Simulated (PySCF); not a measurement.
GaHSCl2 at 9 levels of theory: results, times and hardware

GaHSCl2 has 5 atoms, and is taken here as neutral and with spin multiplicity 1. A run at the CCSD(T)/def2-TZVPP level (188 basis functions) took 2.6 min in PySCF, on 4 threads of an Intel Xeon 6975P-C (Granite Rapids). Every run below took under five minutes.

Neighbour distances: Ga–Cl 2.12 to 2.13 Å, Ga–S 2.17 Å, S–H 1.34 Å. Single points, computed with PySCF 2.14.0. Settings: def2-TZVPP (188 functions); density fitting. Hardware for each run: 4 threads of an Intel Xeon 6975P-C (Granite Rapids).

Method     Energy (hartree)  HOMO–LUMO gap (eV)  Dipole (D)  Wall time  Notes
PBE-D4     −3243.41071       4.62                1.40        5.1 s
SVWN5      −3236.90295       4.46                1.46        3.3 s
r²SCAN-D4  −3244.15094       5.19                1.44        7.2 s
B3LYP-D4   −3244.34840       6.21                1.42        4.2 s
PBE0-D4    −3243.55718       6.79                1.41        4.2 s
ωB97M-V    −3244.07622       10.91               1.38        17 s
PBE-QIDH   −3242.90807       –                   –           5.4 s      29 frozen orbitals

At the same numerical settings on the same kind of machine, r²SCAN-D4 took about 1.4 times as long as PBE-D4, ωB97M-V about 3.2 times and PBE-QIDH about 1.1 times.

Another geometry was used too. Neighbour distances: Ga–Cl 2.12 to 2.13 Å, Ga–S 2.17 Å, S–H 1.35 Å. Single points, computed with PySCF 2.14.0. Settings: def2-TZVPP (188 functions); density fitting. Each run used 4 threads of an Intel Xeon 6975P-C (Granite Rapids).

Method   Energy (hartree)  Correlation energy (hartree)  Wall time  Notes
MP2      −3241.33242       −0.76472                      1.5 s      24 frozen orbitals
CCSD(T)  −3241.41102       −0.84331                      2.6 min    24 frozen orbitals

No ratio is drawn from the two times, because of a very short run. MP2 gives 91 % of the correlation energy of CCSD(T).

The CCSD(T) run was launched with:
    python input.py

Times are wall-clock times, each measured once on a host shared with other jobs, which makes it rough. Results belong to these settings; their convergence is not shown here.
